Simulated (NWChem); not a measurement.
# The cost of calculations on BP2H5O

BP2H5O (SMILES OB(P)P) has 9 atoms, and is taken here as neutral and with spin multiplicity 1. A run at the PBE0/def2-SVP level (89 basis functions) needed 30 s in NWChem, on 1 thread of an Intel Xeon 6975P-C (Granite Rapids). Every run below took under a minute.

Neighbour distances: B–P 1.91 to 1.93 Å, B–O 1.33 Å, P–H 1.38 Å, O–H 0.96 Å. Single points with forces, run with NWChem 7.3.0. Each one ran with 1 thread of an Intel Xeon 6975P-C (Granite Rapids).
- BLYP (3-21G, 54 functions): 15 s; energy −781.68722 hartree, dipole 2.97 D
- HF (def2-SVP, 89 functions): 11 s; energy −783.68533 hartree, HOMO–LUMO gap 12.57 eV, dipole 2.36 D
- B3LYP (6-31G*, 78 functions; Cartesian functions): 32 s; energy −785.81770 hartree, HOMO–LUMO gap 6.10 eV, dipole 2.47 D
- PBE0 (def2-SVP, 89 functions): 30 s; energy −785.15954 hartree, HOMO–LUMO gap 6.42 eV, dipole 2.36 D

No ratio to BLYP/3-21G is drawn for B3LYP/6-31G* or PBE0/def2-SVP, since the runs differ in settings.

The PBE0/def2-SVP run was launched with `nwchem test.nw > test.out`.

Times are wall-clock times, each measured once on a shared host, where other jobs can slow it. Results belong to these settings; their convergence is not shown here.
